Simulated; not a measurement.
# C2H11BO2Si at 2 levels of theory: results, times and hardware

C2H11BO2Si (SMILES C[O+](C)[BH2-]O[SiH3]) has 17 atoms, and is taken here as neutral and with spin multiplicity 1. A run at the r²SCAN-D4/def2-SVP level (143 basis functions) needed 5.1 s, on 2 threads of an Arm Neoverse N1. Every run below took under ten seconds.

Neighbour distances include: Si–O 1.60 Å, C–O 1.41 Å, B–O 1.37 to 1.83 Å, Si–H 1.46 to 1.47 Å. Single points, computed with an electronic-structure code. Each one ran with 2 threads of an Arm Neoverse N1.

| Method | Basis | Energy (hartree) | HOMO–LUMO gap (eV) | Wall time | Notes |
| --- | --- | --- | --- | --- | --- |
| r²SCAN-D4 | def2-SVP (143 functions) | −547.19354 | 6.81 | 5.1 s | no search from other starts |
| HF | STO-3G (45 functions) | −538.93435 | – | 0.46 s |  |

No ratio is drawn from the two times, since the runs differ in settings.

The r²SCAN-D4/def2-SVP run was launched with `dft run input.yaml --threads 2 --pin off --max-ram 6090MiB --events-out events.jsonl --progress --plain --runs-dir runs`.

Each time is the wall time of a single run on a shared host, where other jobs can slow it. The times of the program are those of a development build of December 2026. Unless noted, its times include a search for a lower state from other starts. The results hold for the settings shown, and need not be converged.
